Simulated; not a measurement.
# C3H7AlCl2 at 2 levels of theory: results, times and hardware

C3H7AlCl2 (SMILES CC1[CH2][AlH-]([Cl])[Cl+]1) has 13 atoms, and is taken here as neutral and with spin multiplicity 1. A run at the r²SCAN-D4/def2-SVP level (131 basis functions) needed 3.6 s, on 2 threads of an Arm Neoverse V1. Every run below took under ten seconds.

Neighbour distances include: Al–Cl 2.03 to 2.32 Å, C–Cl 1.82 Å, Al–C 2.04 Å, C–C 1.51 to 1.52 Å. Single points, run with an electronic-structure code. Hardware for each run: 2 threads of an Arm Neoverse V1.
- r²SCAN-D4 (def2-SVP, 131 functions; no search from other starts): 3.6 s; energy −1280.83069 hartree, HOMO–LUMO gap 5.45 eV
- HF (STO-3G, 49 functions): 0.26 s; energy −1264.59518 hartree

No ratio is drawn from the two times, since the runs differ in settings.

The r²SCAN-D4/def2-SVP run was launched with `dft run input.yaml --threads 2 --pin off --max-ram 6090MiB --events-out events.jsonl --progress --plain --runs-dir runs`.

Each time is the wall time of a single run on a host shared with other jobs, which makes it rough. The program was a development build of December 2026, and later builds may differ in speed. Unless noted, its times include a search for a lower state from other starts. The results hold for the settings shown, and need not be converged.
